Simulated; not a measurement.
# What PBE and HSE06 cost for TiGa4O8

The system is a crystal of composition TiGa4O8. A run at the HSE06 level (13 atoms, 6×6×2 k mesh) needed 3.2 min, on one NVIDIA H100 GPU and 2 threads of an AMD EPYC 7R13 (Zen 3). Every run below took under ten minutes.

Cell: 13 atoms, space group C2/m, edges of 6.301, 6.301 and 9.493 Å, angles of 123.1°, 123.1° and 27.8°, 11.16 Å³ per atom. Single points with forces, stress and bands on a path, run with an electronic-structure code. Settings: no spin polarisation. Each one ran with one NVIDIA H100 GPU and 2 threads of an AMD EPYC 7R13 (Zen 3).

| Method | Basis | k mesh | Gap (eV) | Pressure (GPa) | Largest force (eV/Å) | Wall time |
| --- | --- | --- | --- | --- | --- | --- |
| PBE | PAW, 420 eV | 8×8×4 | 2.58 | 7.0 | 0.246 | 35 s |
| r²SCAN | PAW, 500 eV | 8×8×4 | 3.00 | 0.0 | 0.005 | 69 s |
| HSE06 | PAW, 420 eV | 6×6×2 | 4.28 | −0.5 | 0.225 | 3.2 min |
| PBE0 | PAW, 420 eV | 6×6×2 | 5.04 | −0.6 | 0.226 | 3.1 min |

No ratio to PBE is drawn for r²SCAN, HSE06 or PBE0, since the runs differ in settings.

Starting cell: 13 atoms, space group C2/m, edges of 6.409, 6.409 and 9.609 Å, angles of 123.3°, 123.3° and 27.6°, 11.60 Å³ per atom. Relaxation of cell and atoms, run with an electronic-structure code. Further output: fields on a grid. Settings: plane waves to 500 eV with PAW; an 8×8×4 k mesh; no spin polarisation. r²SCAN took 5.2 min on one NVIDIA H100 GPU and 2 threads of an AMD EPYC 7R13 (Zen 3). Result: relaxed volume 11.16 Å³/atom, gap 3.00 eV.

Each time is the wall time of a single run on a host shared with other jobs, which makes it rough. Other jobs may have used the GPU too. The times of the program are those of a development build of December 2026. Gaps are read on the k mesh, which can miss the band edges. The results hold for the settings shown, and need not be converged.
